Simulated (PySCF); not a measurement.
# How long does PBE0 take for C3H6P?

C3H6P (SMILES CC=C[PH-]) has 10 atoms, and is taken here with a charge of −1 and with spin multiplicity 1. An NMR calculation at the PBE0/pcSseg-1 level (105 basis functions) needed 7.5 s in PySCF, on 1 thread of an Intel Xeon Platinum 8581C (Emerald Rapids). Every run below took under a minute.

Neighbour distances: C–P 1.76 Å, C–C 1.34 to 1.50 Å, P–H 1.38 Å, C–H 1.08 to 1.10 Å. NMR calculation with field gradients, a triplet excitation and fields on a grid, computed with PySCF 2.14.0 (with in-house routines). Settings: pcSseg-1 (105 functions); density fitting. PBE0 took 7.5 s on 1 thread of an Intel Xeon Platinum 8581C (Emerald Rapids). Result: mean C shielding 93.5 ppm, mean H shielding 28.73 ppm, HOMO–LUMO gap 4.52 eV.

Another geometry was used too. Neighbour distances: C–P 1.78 Å, C–C 1.37 to 1.50 Å, P–H 1.45 Å, C–H 1.10 to 1.11 Å. Single point, computed with PySCF 2.14.0 (with in-house routines). Settings: ma-def2-TZVP (182 functions); density fitting; continuum solvent, 1,4-dioxane. M06-2X took 20 s on 1 thread of an Intel Xeon at 2.7 GHz. Result: energy −459.28603 hartree, HOMO–LUMO gap 4.39 eV.

Each time is the wall time of a single run on a host shared with other jobs, which makes it rough. Results belong to these settings; their convergence is not shown here.
